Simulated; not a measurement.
# Timings for ThF4: PBE and r²SCAN

The system is a periodic cell of composition ThF4. A run at the r²SCAN level (30 atoms, 3×3×4 k mesh) took 98 s, on 1 thread of an Intel Xeon 6975P-C (Granite Rapids). Every run below took under five minutes.

Starting cell: 30 atoms, space group C2/c, edges of 8.572, 8.572 and 8.538 Å, angles of 116.8°, 116.8° and 80.9°, 16.64 Å³ per atom. Relaxation of the atoms, computed with an electronic-structure code. Further output: populations and field gradients. Settings: plane waves to 420 eV with PAW; a 3×3×4 k mesh; no spin polarisation. PBE took 2.3 min on 1 thread of an Intel Xeon 6975P-C (Granite Rapids). Result: gap 6.66 eV.

Cell: 30 atoms, space group C2/c, edges of 8.572, 8.572 and 8.538 Å, angles of 116.8°, 116.8° and 80.9°, 16.64 Å³ per atom. Single point with forces, stress, populations and field gradients, run with an electronic-structure code. Settings: plane waves to 500 eV with PAW; a 3×3×4 k mesh; no spin polarisation. r²SCAN took 98 s on 1 thread of an Intel Xeon 6975P-C (Granite Rapids). Result: gap 7.41 eV, pressure −0.1 GPa, largest force 0.045 eV/Å.

The r²SCAN run was launched with `dft run input.yaml --threads 1 --pin off --max-ram 3072MiB --backend cpu --events-out ev --progress --plain --runs-dir out`.

Times are wall-clock times, each measured once on a shared host, where other jobs can slow it. The program was a development build of December 2026, and later builds may differ in speed. Gaps are read on the k mesh, which can miss the band edges. Results belong to these settings; their convergence is not shown here.
